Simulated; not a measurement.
# What PBE and CCSD(T) cost for C2H4BN

C2H4BN has 8 atoms, and is taken here as neutral and with spin multiplicity 1. A run at the CCSD(T)/def2-TZVPP level (180 basis functions) needed 40 s, on 2 threads of an Arm Neoverse V1. Every run below took under a minute.

Neighbour distances: C–N 1.19 to 1.27 Å, B–C 1.44 Å, C–H 1.08 Å, B–H 1.19 Å. Single points, run with an electronic-structure code. Settings: def2-TZVPP (180 functions). Each run used 2 threads of an Arm Neoverse V1.

| Method | Energy (hartree) | Correlation energy (hartree) | HOMO–LUMO gap (eV) | Wall time | Notes |
| --- | --- | --- | --- | --- | --- |
| PBE-D4 | −158.00421 | – | – | 1.4 s |  |
| r²SCAN-D4 | −158.11161 | – | – | 2.8 s |  |
| B3LYP-D4 | −158.22628 | – | – | 2.2 s |  |
| PBE0-D4 | −158.00843 | – | 4.73 | 2.3 s |  |
| ωB97M-V | −158.12726 | – | – | 6.5 s |  |
| CCSD(T) | −157.84535 | −0.67484 | – | 40 s | 4 frozen orbitals |

At the same numerical settings on the same kind of machine, r²SCAN-D4 took about 1.9 times as long as PBE-D4, ωB97M-V about 4.5 times and CCSD(T) about 28 times.

The CCSD(T) run was launched with `dft run in.yaml --threads 2 --pin off --events-out ev --progress --plain --max-ram 4352MiB`.

Times are wall-clock times, each measured once on a shared host, where other jobs can slow it. The times of the program are those of a development build of December 2026. Unless noted, its times include a search for a lower state from other starts. Results belong to these settings; their convergence is not shown here.
